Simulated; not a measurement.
# Si4N at 4 levels of theory: results, times and hardware

Si4N has 5 atoms, and is taken here with a charge of +1 and with spin multiplicity 1. A run at the CCSD(T)/def2-TZVPP level (199 basis functions) took 30 s, on 4 threads of an Arm Neoverse V1, building on an earlier run. Every run below took under a minute.

Neighbour distances: Si–Si 2.34 to 2.43 Å, Si–N 1.71 to 2.03 Å. Single points, run with an electronic-structure code. Settings: no search from other starts. Each one ran with 4 threads of an Arm Neoverse V1.

| Method | Basis | Energy (hartree) | Correlation energy (hartree) | HOMO–LUMO gap (eV) | Wall time | Notes |
| --- | --- | --- | --- | --- | --- | --- |
| PBE-D4 | def2-TZVP (179 functions) | −1211.81904 | – | 0.38 | 1.7 s | started from an earlier run |
| r²SCAN-D4 | def2-TZVP (179 functions) | −1212.29767 | – | 0.54 | 3.8 s | started from an earlier run |
| PBE0-D4 | def2-TZVP (179 functions) | −1211.89633 | – | 1.94 | 2.6 s |  |
| CCSD(T) | def2-TZVPP (199 functions) | −1210.54429 | −0.66349 | – | 30 s | 21 frozen orbitals; started from an earlier run |

No ratio to PBE-D4/def2-TZVP is drawn for r²SCAN-D4/def2-TZVP, PBE0-D4/def2-TZVP or CCSD(T)/def2-TZVPP, because of different settings or a start from an earlier run.

The CCSD(T)/def2-TZVPP run was launched with `dft run in.yaml --threads 4 --pin off --events-out ev --progress --plain --max-ram 4787MiB`.

Times are wall-clock times, each measured once on a shared host, where other jobs can slow it. The times of the program are those of a development build of December 2026. The results hold for the settings shown, and need not be converged.
